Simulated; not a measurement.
# What PBE and BHLYP cost for GeH2OBrF3

GeH2OBrF3 has 8 atoms, and is taken here as neutral and with spin multiplicity 1. A geometry optimisation at the BHLYP-D4/def2-SVP level (130 basis functions) finished in 64 s, on 4 threads of an Arm Neoverse V1. Every run below took under five minutes.

Neighbour distances at the start: Ge–F 1.69 to 1.70 Å, Ge–O 1.75 Å, Br–H 1.49 Å, O–H 0.96 Å. No bond of normal length joins GeHOF3 and HBr, which come within 2.21 Å. Geometry optimisation, run with an electronic-structure code. Settings: def2-SVP (130 functions). BHLYP-D4 took 64 s on 4 threads of an Arm Neoverse V1. Result: energy −5026.20985 hartree, dipole 3.21 D.

Neighbour distances at the start: Ge–F 1.71 to 1.73 Å, Ge–O 1.75 Å, Br–H 1.51 Å, O–H 0.99 Å. No bond of normal length joins GeHOF3 and HBr, which come within 2.12 Å. Geometry optimisation, run with an electronic-structure code. Settings: def2-SVP (130 functions). PBE-D4 took 21 s on 4 threads of an Arm Neoverse V1. Result: energy −5025.33053 hartree, dipole 1.56 D.

The BHLYP-D4 run was launched with `dft run input.yaml --threads 4 --pin off --max-ram 5120MiB --backend cpu --events-out ev --progress --plain --runs-dir out`.

Times are wall-clock times, each measured once on a host shared with other jobs, which makes it rough. The program was a development build of December 2026, and later builds may differ in speed. Unless noted, its times include a search for a lower state from other starts. Results belong to these settings; their convergence is not shown here.
